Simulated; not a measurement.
# What PBEsol and r²SCAN cost for Rh3CdN

The system is a crystal of composition Rh3CdN. A relaxation of cell and atoms at the r²SCAN level (5 atoms, 10×10×10 k mesh) took 47 s, on 1 thread of an Arm Neoverse V2. Every run below took under a minute.

Starting cell: 5 atoms, space group Pm-3m, edges of 4.074 Å, angles of 90°, 13.52 Å³ per atom. Relaxation of cell and atoms, computed with an electronic-structure code. Settings: plane waves to 500 eV with PAW; a 10×10×10 k mesh; no spin polarisation. r²SCAN took 47 s on 1 thread of an Arm Neoverse V2. Result: relaxed volume 13.51 Å³/atom, no gap.

Starting cell: 5 atoms, space group Pm-3m, edges of 3.985 Å, angles of 90°, 12.66 Å³ per atom. Relaxation of cell and atoms, computed with an electronic-structure code. Settings: plane waves to 420 eV with PAW; a 6×6×6 k mesh; no spin polarisation. PBEsol took 18 s on 1 thread of an Arm Neoverse V1. Result: relaxed volume 13.25 Å³/atom, no gap.

The r²SCAN run was launched with `dft run input.yaml --threads 1 --pin off --max-ram 2560MiB --backend cpu --events-out ev --progress --plain --runs-dir out`.

Each time is the wall time of a single run on a host shared with other jobs, which makes it rough. The program was a development build of December 2026, and later builds may differ in speed. Results belong to these settings; their convergence is not shown here.
